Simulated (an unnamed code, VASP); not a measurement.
LaAlO3 at 3 levels of theory: results, times and hardware

The system is a periodic cell of composition LaAlO3. A run at the HSE06 level (40 atoms, 1×1×1 k mesh) took 6.2 min in VASP, with 1 MPI rank on an Intel Xeon 6975P-C (Granite Rapids).

Cell: 40 atoms, space group Pm-3m, edges of 7.544 Å, angles of 90°, 10.73 Å³ per atom. Single points, computed with VASP 6.6.1. Settings: a 1×1×1 k mesh; no spin polarisation.

Method  Basis                    Gap (eV)  Pressure (GPa)  Wall time  Hardware                                             Notes
r²SCAN  PAW (Al, La, O), 660 eV  3.96      3.0             6.1 min    1 MPI rank, Intel Xeon 6975P-C (Granite Rapids)
HSE06   PAW (Al, La, O), 520 eV  4.85      1.3             6.2 min    1 MPI rank, Intel Xeon 6975P-C (Granite Rapids)      PRECFOCK = Fast
HSE06   PAW (Al, La, O), 520 eV  4.85      1.3             2.8 min    1 × NVIDIA H100 + 1 MPI rank, AMD EPYC 7R13 (Zen 3)  PRECFOCK = Fast

No ratio to r²SCAN is drawn for HSE06 (CPU) or HSE06 (GPU), since the runs differ in hardware or settings. The times of r²SCAN, HSE06 (CPU) and HSE06 (GPU) include a first step with PBE, which took 1.9 min, 98 s and 53 s. A busy host probably lengthened the run of HSE06 (GPU).

The starting cell is the same as above. Relaxation of the atoms and part of the cell, run with the unnamed code. Further output: populations. Settings: plane waves to 420 eV with PAW; a 1×1×1 shifted k mesh; no spin polarisation; symmetry off. PBEsol result: gap 4.25 eV.

Each step of the HSE06 (CPU) run was launched with:
    mpirun -np 1 vasp_gam > vasp.out

Each time is the wall time of a single run on a host shared with other jobs, which makes it rough. Other jobs may have used the GPU too. Gaps are read on the k mesh, which can miss the band edges. The 1×1×1 mesh is coarse, and a denser one would cost more. The results hold for the settings shown, and need not be converged.
